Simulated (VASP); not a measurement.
# Timings for CsYbBr3: PBE and r²SCAN

The system is a crystal of composition CsYbBr3. A run at the r²SCAN level (5 atoms, 6×6×6 k mesh) took 13 min in VASP, with 1 MPI rank on an AMD EPYC (Zen 5).

Cell: 5 atoms, space group Pm-3m, edges of 5.737 Å, angles of 90°, 37.77 Å³ per atom. Single points, computed with VASP 6.6.1. Settings: no spin polarisation.

| Method | Basis | k mesh | Gap (eV) | Pressure (GPa) | Wall time | Hardware |
| --- | --- | --- | --- | --- | --- | --- |
| PBE | PAW (Br, Cs_sv, Yb), 600 eV | 5×5×5 | 0.44 | 0.4 | 3.0 min | 1 MPI rank, Intel Xeon Platinum 8375C (Ice Lake) |
| r²SCAN | PAW (Br, Cs_sv, Yb), 520 eV | 6×6×6 | 0.76 | −0.4 | 13 min | 1 MPI rank, AMD EPYC (Zen 5) |

No cost ratio is given, since the runs differ in hardware and settings. The time of r²SCAN includes a first step with PBE, which took 2.6 min.

Each step of the r²SCAN run was launched with `mpirun -np 1 vasp_std > vasp.out`.

Times are wall-clock times, each measured once on a host shared with other jobs, which makes it rough. Gaps are read on the k mesh, which can miss the band edges. The results hold for the settings shown, and need not be converged.
